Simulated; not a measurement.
# How long does r²SCAN take for In2HBrCl?

In2HBrCl (SMILES Cl.[Br]1[In][In]<-1) has 5 atoms, and is taken here as neutral and with spin multiplicity 2. A run at the r²SCAN-D4/def2-SVP level (107 basis functions) took 6.0 s, on 2 threads of an Arm Neoverse V1. Every run below took under ten seconds.

Neighbour distances: In–In 3.20 Å, In–Br 2.88 Å, Cl–H 1.29 Å. No bond of normal length joins In2Br and HCl, which come within 3.10 Å. Single points, computed with an electronic-structure code. Settings: unrestricted. Each one ran with 2 threads of an Arm Neoverse V1.

| Method | Basis | Energy (hartree) | Wall time | Notes |
| --- | --- | --- | --- | --- |
| r²SCAN-D4 | def2-SVP (107 functions) | −3414.97051 | 6.0 s | no search from other starts; core potential |
| HF | STO-3G (82 functions) | −14365.56081 | 7.8 s |  |

No cost ratio is given, since the runs differ in settings.

The r²SCAN-D4/def2-SVP run was launched with `dft run input.yaml --threads 2 --pin off --max-ram 4350MiB --events-out events.jsonl --progress --plain --runs-dir runs`.

Each time is the wall time of a single run on a host shared with other jobs, which makes it rough. The program was a development build of December 2026, and later builds may differ in speed. Unless noted, its times include a search for a lower state from other starts. The results hold for the settings shown, and need not be converged.
